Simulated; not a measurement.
# How long does r²SCAN take for C4H6BrFSi?

C4H6BrFSi (SMILES CC1=CC1(Br)[SiH2]F) has 13 atoms, and is taken here as neutral and with spin multiplicity 1. A run at the r²SCAN-D4/def2-SVP level (150 basis functions) took 2.0 s, on 4 threads of an Arm Neoverse V1.

Neighbour distances include: C–Br 2.05 Å, Si–F 1.61 Å, Si–C 1.88 Å, C–C 1.31 to 1.49 Å. Single points, computed with an electronic-structure code. Each run used 4 threads of an Arm Neoverse V1.

| Method | Basis | Energy (hartree) | Wall time | Notes |
| --- | --- | --- | --- | --- |
| r²SCAN-D4 | def2-SVP (150 functions) | −3118.74639 | 2.0 s | no search from other starts |
| HF | STO-3G (58 functions) | −3081.34304 | 0.28 s |  |

No ratio is drawn from the two times, since the runs differ in settings.

The r²SCAN-D4/def2-SVP run was launched with `dft run input.yaml --threads 4 --pin off --max-ram 7830MiB --events-out events.jsonl --progress --plain --runs-dir runs`.

Times are wall-clock times, each measured once on a host shared with other jobs, which makes it rough. The program was a development build of December 2026, and later builds may differ in speed. Unless noted, its times include a search for a lower state from other starts. The results hold for the settings shown, and need not be converged.
